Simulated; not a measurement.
# Li2Mg at 2 levels of theory: results, times and hardware

The system is a crystal of composition Li2Mg. A run at the r²SCAN level (6 atoms, 9×9×8 k mesh) took 71 s, on 2 threads of an Intel Xeon at 2.5 GHz (Skylake/Cascade Lake). Every run below took under five minutes.

Cell: 6 atoms, space group P-62m, edges of 5.296, 5.296 and 5.063 Å, angles of 90°, 90° and 120°, 20.50 Å³ per atom. Single points with forces and stress, computed with an electronic-structure code. Settings: no spin polarisation.

| Method | Basis | k mesh | Gap (eV) | Pressure (GPa) | Largest force (eV/Å) | Wall time | Hardware | Notes |
| --- | --- | --- | --- | --- | --- | --- | --- | --- |
| PBE | PAW, 420 eV | 6×6×4 | none | 0.1 | 0.011 | 1.9 s | 2 threads, Intel Xeon Platinum 8375C (Ice Lake) |  |
| r²SCAN | PAW, 500 eV | 9×9×8 | none | 0.4 | 0.000 | 71 s | 2 threads, Intel Xeon at 2.5 GHz (Skylake/Cascade Lake) | also Bader charges and fields on a grid |

No ratio is drawn from the two times, since the runs differ in hardware and settings.

The r²SCAN run was launched with `dft run input.yaml --threads 2 --pin off --max-ram 4096MiB --backend cpu --events-out ev --progress --plain --runs-dir out`.

Each time is the wall time of a single run on a host shared with other jobs, which makes it rough. The times of the program are those of a development build of December 2026. The results hold for the settings shown, and need not be converged.
